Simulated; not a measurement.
# How long does PBE0 take for C2H4Cl2OSi?

C2H4Cl2OSi has 10 atoms, and is taken here with a charge of +1 and with spin multiplicity 2. A run at the PBE0-D3(BJ)/def2-TZVPP level (275 basis functions) needed 67 s, on 4 threads of an Intel Xeon 6975P-C (Granite Rapids). Every run below took under five minutes.

Neighbour distances include: C–Cl 1.77 to 1.79 Å, Si–O 1.68 Å, Si–C 1.89 to 2.28 Å, C–O 1.41 Å. Single points with forces, run with an electronic-structure code. Settings: unrestricted. Hardware for each run: 4 threads of an Intel Xeon 6975P-C (Granite Rapids).

| Method | Basis | Energy (hartree) | Wall time |
| --- | --- | --- | --- |
| B97 | x2c-TZVPPall (275 functions) | −1366.79958 | 72 s |
| PBE0-D3(BJ) | def2-TZVPP (275 functions) | −1362.89139 | 67 s |

No cost ratio is given, since the runs differ in settings.

The PBE0-D3(BJ)/def2-TZVPP run was launched with `dft run in.yaml --threads 4 --pin off --events-out ev --progress --plain --max-ram 10444MiB`.

Times are wall-clock times, each measured once on a host shared with other jobs, which makes it rough. The program was a development build of December 2026, and later builds may differ in speed. Unless noted, its times include a search for a lower state from other starts. The results hold for the settings shown, and need not be converged.
